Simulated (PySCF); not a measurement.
# C4H5F2N at 3 levels of theory: results, times and hardware

C4H5F2N (SMILES [H]N=CC(=CF)CF) has 12 atoms, and is taken here as neutral and with spin multiplicity 1. A TDDFT calculation at the PBE0/def2-SVPD level (186 basis functions) finished in 25 s in PySCF, on 1 thread of an Intel Xeon Platinum 8488C (Sapphire Rapids).

Neighbour distances include: C–F 1.34 to 1.37 Å, C–N 1.25 Å, C–C 1.33 to 1.51 Å, N–H 1.02 Å. TDDFT calculations with polarisability, run with PySCF 2.14.0 (with in-house routines). Settings: density fitting. Hardware for each run: 1 thread of an Intel Xeon Platinum 8488C (Sapphire Rapids).
- PW91 (cc-pVDZ, 123 functions; 6 singlets and 5 triplets; Tamm–Dancoff; continuum solvent, dimethylsulfoxide): 9.2 s; lowest singlet excitation 4.21 eV, HOMO–LUMO gap 3.93 eV
- LC-ωPBE (Sadlej pVTZ, 213 functions; 1 singlet and 5 triplets): 47 s; lowest singlet excitation 4.93 eV, HOMO–LUMO gap 11.25 eV
- PBE0 (def2-SVPD, 186 functions; 6 singlets and 2 triplets; also fields on a grid): 25 s; lowest singlet excitation 4.51 eV, HOMO–LUMO gap 6.19 eV

No ratio to PW91/cc-pVDZ is drawn for LC-ωPBE or PBE0/def2-SVPD, since the runs differ in settings.

Each time is the wall time of a single run on a host shared with other jobs, which makes it rough. Results belong to these settings; their convergence is not shown here.
